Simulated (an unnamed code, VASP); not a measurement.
# CsGa3 at 2 levels of theory: results, times and hardware

The system is a crystal of composition CsGa3. A run at the r²SCAN level (4 atoms, 10×10×4 k mesh) finished in 47 s in the unnamed code, on 1 thread of an Arm Neoverse V1.

Starting cell: 4 atoms, space group Cmmm, edges of 5.671, 5.671 and 4.399 Å, angles of 90°, 90° and 104°, 34.32 Å³ per atom. Relaxation of cell and atoms, computed with VASP 6.6.1. Settings: plane waves to 500 eV with PAW (Cs_sv, Ga_d); an 8×8×10 k mesh; no spin polarisation; PBE. Result: relaxed volume 35.20 Å³/atom, no gap.

Another cell: 4 atoms, space group Cmmm, edges of 3.570, 3.570 and 8.623 Å, angles of 90°, 90° and 96.1°, 27.32 Å³ per atom. Single point with forces and stress, run with the unnamed code. Settings: plane waves to 500 eV with PAW; a 10×10×4 k mesh; no spin polarisation. r²SCAN took 47 s on 1 thread of an Arm Neoverse V1. Result: no gap, pressure −1.2 GPa, largest force 0.228 eV/Å.

The r²SCAN run was launched with `dft run input.yaml --threads 1 --pin off --max-ram 2560MiB --backend cpu --events-out ev --progress --plain --runs-dir out`.

Each time is the wall time of a single run on a shared host, where other jobs can slow it. The unnamed code was a development build of December 2026, and later builds may differ in speed. The results hold for the settings shown, and need not be converged.
